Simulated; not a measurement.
# What PBE and RPA@PBE cost for Li2O

Li2O has 3 atoms, and is taken here with a charge of −1 and with spin multiplicity 2. A run at the RPA@PBE/def2-TZVPD level (74 basis functions) took 1.8 s, on 4 threads of an Intel Xeon at 2.5 GHz, building on an earlier run. Every run below took under ten seconds.

Neighbour distances: Li–O 1.66 Å, Li–Li 2.97 Å. Single points, run with an electronic-structure code. Settings: unrestricted; no search from other starts. Hardware for each run: 4 threads of an Intel Xeon at 2.5 GHz.

| Method | Basis | Energy (hartree) | Correlation energy (hartree) | Wall time | Notes |
| --- | --- | --- | --- | --- | --- |
| PBE-D4 | def2-TZVPD (74 functions) | −90.21575 | – | 1.5 s | started from an earlier run |
| revPBE-D4 | def2-TZVPD (74 functions) | −90.31346 | – | 1.4 s | started from an earlier run |
| r²SCAN-D4 | def2-TZVPD (74 functions) | −90.28347 | – | 2.4 s | started from an earlier run |
| HF | 6-31G (27 functions) | −89.73009 | – | 0.56 s |  |
| B3LYP-D4 | def2-TZVPD (74 functions) | −90.35313 | – | 1.9 s | started from an earlier run |
| BHLYP-D4 | def2-TZVPD (74 functions) | −90.28106 | – | 1.5 s | started from an earlier run |
| ωB97M-V | def2-TZVPD (74 functions) | −90.28385 | – | 3.9 s | started from an earlier run |
| PBE-QIDH | def2-TZVPD (74 functions) | −90.20073 | – | 3.7 s | 1 frozen orbital; started from an earlier run; also forces |
| MP2 | def2-TZVPD (74 functions) | −90.15114 | −0.35974 | 1.3 s | 1 frozen orbital; started from an earlier run |
| RPA@PBE | def2-TZVPD (74 functions) | −90.35551 | −0.59004 | 1.8 s | 1 frozen orbital; started from an earlier run |

No ratio to PBE-D4/def2-TZVPD is drawn for the higher levels, because of different settings or a start from an earlier run. The highest filled level lies above zero in at least one run, where the extra charge is then held only by the finite basis.

The RPA@PBE/def2-TZVPD run was launched with `dft run in.yaml --threads 4 --pin off --events-out ev --progress --plain --max-ram 3916MiB`.

Times are wall-clock times, each measured once on a shared host, where other jobs can slow it. The times of the program are those of a development build of December 2026. The results hold for the settings shown, and need not be converged.
